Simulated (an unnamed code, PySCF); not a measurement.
# How long does CCSDT(Q) take for AlO?

AlO has 2 atoms, and is taken here with a charge of −1 and with spin multiplicity 1. A run at the CCSDT(Q)/aug-cc-pVTZ level (96 basis functions) took 22 s in the unnamed code, on one NVIDIA H100 GPU and 2 threads of an AMD EPYC 7R13 (Zen 3). Every run below took under five minutes.

Neighbour distances: Al–O 1.66 Å. Single points, run with the unnamed code.

| Method | Basis | Energy (hartree) | Correlation energy (hartree) | HOMO–LUMO gap (eV) | Wall time | Hardware | Notes |
| --- | --- | --- | --- | --- | --- | --- | --- |
| PBE | aug-cc-pVDZ (50 functions) | −317.50334 | – | 2.46 | 0.39 s | 1 thread, Intel Xeon 6975P-C (Granite Rapids) |  |
| r²SCAN | aug-cc-pVDZ (50 functions) | −317.64618 | – | – | 0.81 s | 1 thread, Intel Xeon 6975P-C (Granite Rapids) | also forces |
| HF | aug-cc-pVDZ (50 functions) | −316.80628 | – | – | 0.66 s | 1 thread, Intel Xeon 6975P-C (Granite Rapids) | unrestricted |
| B3LYP | aug-cc-pVDZ (50 functions) | −317.73479 | – | – | 0.39 s | 1 thread, Intel Xeon 6975P-C (Granite Rapids) |  |
| BHLYP | aug-cc-pVDZ (50 functions) | −317.66812 | – | – | 0.36 s | 1 thread, Intel Xeon 6975P-C (Granite Rapids) |  |
| ωB97M-V | aug-cc-pVDZ (50 functions) | −317.68173 | – | 6.03 | 1.6 s | 1 thread, Intel Xeon 6975P-C (Granite Rapids) | also forces |
| PBE-QIDH | aug-cc-pVDZ (50 functions) | −317.39891 | – | – | 0.60 s | 1 thread, Intel Xeon 6975P-C (Granite Rapids) | 6 frozen orbitals |
| RPA@PBE | aug-cc-pVDZ (50 functions) | −317.21660 | −0.43289 | – | 0.60 s | 1 thread, Intel Xeon 6975P-C (Granite Rapids) | 6 frozen orbitals |
| CCSD(T) | aug-cc-pVDZ (50 functions) | −317.10792 | −0.30164 | – | 1.0 s | 1 thread, Intel Xeon 6975P-C (Granite Rapids) | 6 frozen orbitals; also forces |
| CCSD(T) | aug-cc-pVTZ (96 functions) | −317.18933 | −0.35512 | – | 9.5 s | 1 thread, AMD EPYC 7R13 (Zen 3) | 6 frozen orbitals; also forces |
| BCCD(T) | aug-cc-pVDZ (50 functions) | −317.10835 | −0.30207 | – | 0.66 s | 1 thread, Intel Xeon 6975P-C (Granite Rapids) | 6 frozen orbitals |
| CCSDT | aug-cc-pVDZ (50 functions) | −317.10854 | −0.30226 | – | 3.5 s | 1 thread, Intel Xeon 6975P-C (Granite Rapids) | 6 frozen orbitals |
| CCSDT(Q) | aug-cc-pVDZ (50 functions) | −317.11049 | −0.30421 | – | 7.5 s | 1 thread, Intel Xeon 6975P-C (Granite Rapids) | 6 frozen orbitals |
| CCSDT(Q) | aug-cc-pVTZ (96 functions) | −317.19135 | −0.35715 | – | 22 s | 1 × NVIDIA H100 + 2 threads, AMD EPYC 7R13 (Zen 3) | 6 frozen orbitals |

On like hardware and at like settings, CCSD(T)/aug-cc-pVDZ took about 0.65 times as long as ωB97M-V/aug-cc-pVDZ. A ratio under one can come from fewer iterations or a quieter host. No ratio to ωB97M-V/aug-cc-pVDZ is drawn for the other higher levels, since the runs differ in hardware or settings. The highest filled level lies above zero in at least one run, where the extra charge is then held only by the finite basis. CCSDT(Q)/aug-cc-pVTZ lies 2.02 millihartree below CCSD(T)/aug-cc-pVTZ. A busy host probably lengthened the run of CCSDT(Q)/aug-cc-pVTZ.

Neighbour distances at the start: Al–O 1.64 Å. Geometry optimisations, run with the unnamed code.

| Method | Basis | Energy (hartree) | Correlation energy (hartree) | Wall time | Hardware | Notes |
| --- | --- | --- | --- | --- | --- | --- |
| PBE-D4 | def2-TZVPPD (88 functions) | −317.53796 | – | 6.5 s | 2 threads, Intel Xeon at 2.5 GHz (Skylake/Cascade Lake) |  |
| r²SCAN-D4 | def2-TZVPPD (88 functions) | −317.67814 | – | 7.4 s | 2 threads, Intel Xeon at 2.5 GHz (Skylake/Cascade Lake) |  |
| B3LYP-D4 | def2-TZVPPD (88 functions) | −317.77108 | – | 5.2 s | 2 threads, Intel Xeon at 2.5 GHz (Skylake/Cascade Lake) |  |
| B2PLYP | def2-TZVPPD (88 functions) | −317.58811 | – | 21 s | 2 threads, Intel Xeon at 2.5 GHz (Skylake/Cascade Lake) | 6 frozen orbitals |
| MP2 | def2-TZVPPD (88 functions) | −317.16853 | −0.33400 | 10 s | 1 thread, Intel Xeon Platinum 8259CL (Cascade Lake) | 6 frozen orbitals |
| CCSD(T) | aug-cc-pV(T+d)Z | −317.19202 | −0.35464 | 1.7 min | 2 threads, Intel Xeon at 2.5 GHz (Skylake/Cascade Lake) | 6 frozen orbitals |

No ratio to PBE-D4/def2-TZVPPD is drawn for the higher levels, because of different hardware or settings or possibly different numbers of steps.

Another geometry was used too. Neighbour distances: Al–O 1.57 Å. Single point, run with PySCF 2.14.0. Settings: aug-pc-2 (96 functions); sfX2C; density fitting with def2-universal-jkfit. G₀W₀@B3LYP result: HOMO–LUMO gap 5.15 eV.

The GW gap is that between quasiparticle levels.

The CCSDT(Q)/aug-cc-pVTZ run was launched with `dft run in.yaml --threads 2 --pin off --events-out ev --progress --plain --max-ram 24576MiB --backend cuda --devices 0, --max-vram 18GiB`.

Times are wall-clock times, each measured once on a shared host, where other jobs can slow it. Other jobs may have used the GPU too. The times of the unnamed code are those of a development build of December 2026. Unless noted, its times include a search for a lower state from other starts. Results belong to these settings; their convergence is not shown here.
